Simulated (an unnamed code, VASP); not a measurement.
# What PBE and r²SCANh cost for Mo17S36

The system is a supercell of composition Mo17S36 with a charge of −4 per cell. A run at the r²SCANh level (53 atoms, 1×1×1 k mesh) needed 16 min in VASP, on one NVIDIA H100 GPU and 4 MPI ranks on an AMD EPYC 7R13 (Zen 3).

Cell: 53 atoms, edges of 9.367, 9.367 and 12.080 Å, angles of 90°, 90° and 120°, 17.32 Å³ per atom. Single points with forces and stress, run with VASP 6.6.1. Settings: a 1×1×1 k mesh; no spin polarisation.

| Method | Basis | Largest force (eV/Å) | Wall time | Hardware | Notes |
| --- | --- | --- | --- | --- | --- |
| PBE | PAW (Mo_sv, S), 400 eV | 0.018 | 5.8 min | 1 MPI rank, Intel Xeon |  |
| r²SCANh | PAW (Mo_sv, S), 440 eV | 0.384 | 16 min | 1 × NVIDIA H100 + 4 MPI ranks, AMD EPYC 7R13 (Zen 3) | PRECFOCK = Fast; also fields on a grid |

No cost ratio is given, since the runs differ in hardware and settings. The time of r²SCANh includes a first step with PBE, which took 2.9 min. A busy host probably lengthened the run of r²SCANh.

Another structure of this composition: 53 atoms, edges of 9.367, 9.367 and 12.083 Å, angles of 90°, 90° and 120°, 17.32 Å³ per atom. Single points with forces, run with the unnamed code. Settings: a 1×1×1 shifted k mesh; spin-polarised; total moment held. Each run used one NVIDIA H100 GPU and 2 threads of an AMD EPYC 7R13 (Zen 3).

| Method | Basis | Gap (eV) | Largest force (eV/Å) | Net moment (μB) |
| --- | --- | --- | --- | --- |
| LDA | PAW (an earlier set), 420 eV | 0.03 | 0.401 | 2.00 |
| r²SCAN | PAW (an earlier set), 500 eV | 0.22 | 0.242 | 2.00 |

Each step of the r²SCANh run was launched with `mpirun -np 4 vasp_gam > vasp.out`.

Times are wall-clock times, each measured once on a shared host, where other jobs can slow it. Other jobs may have used the GPU too. The unnamed code was a development build of December 2026. Gaps lie between the cell's highest filled and lowest empty level on the k mesh. The 1×1×1 mesh is coarse, and a denser one would cost more. The results hold for the settings shown, and need not be converged.
